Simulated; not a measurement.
# AlBH4SO at 6 levels of theory: results, times and hardware

AlBH4SO has 8 atoms, and is taken here as neutral and with spin multiplicity 1. A run at the CCSD(T)/def2-TZVPP level (202 basis functions) needed 79 s, on 2 threads of an Arm Neoverse V1. Every run below took under five minutes.

Neighbour distances include: Al–S 2.17 Å, B–S 1.87 Å, Al–O 1.75 Å, Al–B 2.26 Å. No bond of normal length joins AlBH2SO and H2, which come within 2.26 Å. Single points, run with an electronic-structure code. Settings: def2-TZVPP (202 functions). Hardware for each run: 2 threads of an Arm Neoverse V1.

| Method | Energy (hartree) | Correlation energy (hartree) | HOMO–LUMO gap (eV) | Wall time | Notes |
| --- | --- | --- | --- | --- | --- |
| PBE-D4 | −742.84551 | – | – | 2.7 s |  |
| r²SCAN-D4 | −743.17191 | – | – | 6.5 s |  |
| B3LYP-D4 | −743.33414 | – | – | 4.8 s |  |
| PBE0-D4 | −742.90804 | – | 6.81 | 6.0 s |  |
| ωB97M-V | −743.19944 | – | – | 18 s |  |
| CCSD(T) | −742.16926 | −0.66730 | – | 79 s | 12 frozen orbitals |

With matching settings and hardware, r²SCAN-D4 took about 2.4 times as long as PBE-D4, ωB97M-V about 6.7 times and CCSD(T) about 29 times.

The CCSD(T) run was launched with `dft run in.yaml --threads 2 --pin off --events-out ev --progress --plain --max-ram 4352MiB`.

Times are wall-clock times, each measured once on a host shared with other jobs, which makes it rough. The program was a development build of December 2026, and later builds may differ in speed. Unless noted, its times include a search for a lower state from other starts. The results hold for the settings shown, and need not be converged.
